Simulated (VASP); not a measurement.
Timings for MgGe5N: PBE and r²SCAN

The system is a crystal of composition MgGe5N. A run at the r²SCAN level (7 atoms, 6×6×8 k mesh) took 12 min in VASP, with 1 MPI rank on an Intel Xeon.

Cell: 7 atoms, space group P-62m, edges of 5.764, 5.764 and 4.301 Å, angles of 90°, 90° and 120°, 17.68 Å³ per atom. Single points with forces and stress, computed with VASP 6.6.1. Settings: a 6×6×8 k mesh; no spin polarisation. Hardware for each run: 1 MPI rank on an Intel Xeon.

Method  Basis                      Gap (eV)  Pressure (GPa)  Largest force (eV/Å)  Wall time
PBE     PAW (Ge_d, Mg, N), 600 eV  none      0.0             0.004                 4.1 min
r²SCAN  PAW (Ge_d, Mg, N), 660 eV  none      −2.7            0.179                 12 min

No ratio is drawn from the two times, since the runs differ in settings. The time of r²SCAN includes a first step with PBE, which took 3.7 min.

Each step of the r²SCAN run was launched with:
    mpirun -np 1 vasp_std > vasp.out

Each time is the wall time of a single run on a host shared with other jobs, which makes it rough. The results hold for the settings shown, and need not be converged.
